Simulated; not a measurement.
# GaSiPH6O: results and run times by method

GaSiPH6O (SMILES [SiH3][O][GaH][PH2]) has 10 atoms, and is taken here as neutral and with spin multiplicity 3, which need not be its ground state. A run at the CAM-B3LYP-D3(BJ)/cc-pVTZ level (225 basis functions) took 14 s, on 4 threads of an Arm Neoverse V1. Every run below took under a minute.

Neighbour distances include: Ga–P 2.31 Å, Ga–O 1.79 Å, Si–O 1.63 Å, Ga–H 1.56 Å. Single points with forces, run with an electronic-structure code. Settings: unrestricted. Each run used 4 threads of an Arm Neoverse V1.

| Method | Basis | Energy (hartree) | Dipole (D) | Wall time | Notes |
| --- | --- | --- | --- | --- | --- |
| CAM-B3LYP-D3(BJ) | cc-pVTZ (225 functions) | −2634.63669 | 4.23 | 14 s | density fitting |
| PBE0-D3(BJ)-ATM | 6-31G (74 functions) | −2633.35736 | 4.06 | 11 s |  |

No cost ratio is given, since the runs differ in settings.

The CAM-B3LYP-D3(BJ)/cc-pVTZ run was launched with `dft run in.yaml --threads 4 --pin off --events-out ev --progress --plain --max-ram 10444MiB`.

Each time is the wall time of a single run on a host shared with other jobs, which makes it rough. The times of the program are those of a development build of December 2026. Unless noted, its times include a search for a lower state from other starts. Results belong to these settings; their convergence is not shown here.
